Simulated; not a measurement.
# CH7AlSi2: results and run times by method

CH7AlSi2 (SMILES [AlH3-][SiH+]C=[SiH2]) has 11 atoms, and is taken here as neutral and with spin multiplicity 1. A run at the r²SCAN-D4/def2-SVP level (103 basis functions) finished in 1.2 s, on 2 threads of an Intel Xeon 6975P-C (Granite Rapids). Every run below took under ten seconds.

Neighbour distances include: Al–Si 2.50 Å, Si–C 1.77 to 1.85 Å, Si–H 1.46 to 1.50 Å, Al–H 1.58 to 1.59 Å. Single points, computed with an electronic-structure code. Each one ran with 2 threads of an Intel Xeon 6975P-C (Granite Rapids).
- r²SCAN-D4 (def2-SVP, 103 functions; no search from other starts): 1.2 s; energy −863.20746 hartree, HOMO–LUMO gap 2.03 eV
- HF (STO-3G, 39 functions): 0.18 s; energy −851.51946 hartree

No ratio is drawn from the two times, since the runs differ in settings.

The r²SCAN-D4/def2-SVP run was launched with `dft run input.yaml --threads 2 --pin off --max-ram 4350MiB --events-out events.jsonl --progress --plain --runs-dir runs`.

Times are wall-clock times, each measured once on a host shared with other jobs, which makes it rough. The times of the program are those of a development build of December 2026. Unless noted, its times include a search for a lower state from other starts. Results belong to these settings; their convergence is not shown here.
